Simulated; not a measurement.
# How long does r²SCAN take for BeLa2Ga2O7?

The system is a periodic cell of composition BeLa2Ga2O7. A run at the r²SCAN level (24 atoms, 3×3×4 k mesh) took 69 s, on 1 thread of an Intel Xeon 6975P-C (Granite Rapids). Every run below took under five minutes.

Cell: 24 atoms, space group P-42_1m, edges of 7.829, 7.829 and 5.282 Å, angles of 90°, 13.49 Å³ per atom. Single points with forces, stress, populations and field gradients, run with an electronic-structure code. Settings: a 3×3×4 k mesh; no spin polarisation. Hardware for each run: 1 thread of an Intel Xeon 6975P-C (Granite Rapids).
- PBE (plane waves to 420 eV with PAW; also fields on a grid): 35 s; gap 3.79 eV, pressure 0.6 GPa, largest force 0.128 eV/Å
- r²SCAN (plane waves to 500 eV with PAW): 69 s; gap 4.32 eV, pressure −3.1 GPa, largest force 0.428 eV/Å

No ratio is drawn from the two times, since the runs differ in settings.

The r²SCAN run was launched with `dft run input.yaml --threads 1 --pin off --max-ram 2560MiB --backend cpu --events-out ev --progress --plain --runs-dir out`.

Times are wall-clock times, each measured once on a shared host, where other jobs can slow it. The times of the program are those of a development build of December 2026. Gaps are read on the k mesh, which can miss the band edges. Results belong to these settings; their convergence is not shown here.
